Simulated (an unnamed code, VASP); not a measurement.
# Ga8As5P3: PBEsol and HSE06

The system is a periodic cell of composition Ga8As5P3. A run at the HSE06 level (64 atoms, 1×1×1 k mesh) finished in 62 s in the unnamed code, on one NVIDIA H100 GPU and 4 threads of an AMD EPYC 7R13 (Zen 3).

Cell: 64 atoms, space group P1, edges of 11.149 Å, angles of 90°, 21.65 Å³ per atom. Single point with forces, populations and analysis of states, run with the unnamed code. Settings: plane waves to 420 eV with PAW; a 1×1×1 k mesh; no spin polarisation. HSE06 took 62 s on one NVIDIA H100 GPU and 4 threads of an AMD EPYC 7R13 (Zen 3). Result: gap 1.91 eV, largest force 0.078 eV/Å.

The cell is the same as above. Single point with forces and stress, run with VASP 6.6.1. Settings: plane waves to 500 eV with PAW (As, Ga_d, P); a 1×1×1 shifted k mesh; no spin polarisation; symmetry off; PBEsol with 1 MPI rank on an AMD EPYC (Zen 5). Result: gap 1.47 eV, pressure 0.1 GPa, largest force 0.025 eV/Å.

The HSE06 run was launched with `dft run in.yaml --threads 4 --pin off --max-ram 42750MiB --runs-dir r --events-out ev --progress --plain --backend cuda --devices 0, --max-vram 37GiB`.

Each time is the wall time of a single run on a host shared with other jobs, which makes it rough. Other jobs may have used the GPU too. The times of the unnamed code are those of a development build of December 2026. Gaps are read on the k mesh, which can miss the band edges. Results belong to these settings; their convergence is not shown here.
